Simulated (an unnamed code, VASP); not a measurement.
# What r²SCAN cost for La2NCl3

The system is a crystal of composition La2NCl3. A relaxation of cell and atoms at the r²SCAN+rVV10 level (6 atoms, 6×6×6 k mesh) finished in 2.9 min in the unnamed code, on 2 threads of an Arm Neoverse V2.

Starting cell: 6 atoms, space group R-3m, edges of 7.425 Å, angles of 45.6°, 31.71 Å³ per atom. Relaxation of cell and atoms, run with the unnamed code. Settings: plane waves to 500 eV with PAW; a 6×6×6 k mesh; no spin polarisation. r²SCAN+rVV10 took 2.9 min on 2 threads of an Arm Neoverse V2. Result: relaxed volume 32.54 Å³/atom, no gap.

The cell is the same as at the start above. Single point with forces, stress and fields on a grid, computed with VASP 6.6.1. Settings: plane waves to 600 eV with PAW (Cl, La, N); a 4×4×4 k mesh; no spin polarisation; PBEsol with 1 MPI rank on an Intel Xeon. Result: no gap, pressure −0.1 GPa, largest force 0.034 eV/Å.

The r²SCAN+rVV10 run was launched with `dft run input.yaml --threads 2 --pin off --max-ram 2211MiB --backend cpu --events-out ev --progress --plain --runs-dir out`.

Each time is the wall time of a single run on a host shared with other jobs, which makes it rough. The unnamed code was a development build of December 2026, and later builds may differ in speed. The results hold for the settings shown, and need not be converged.
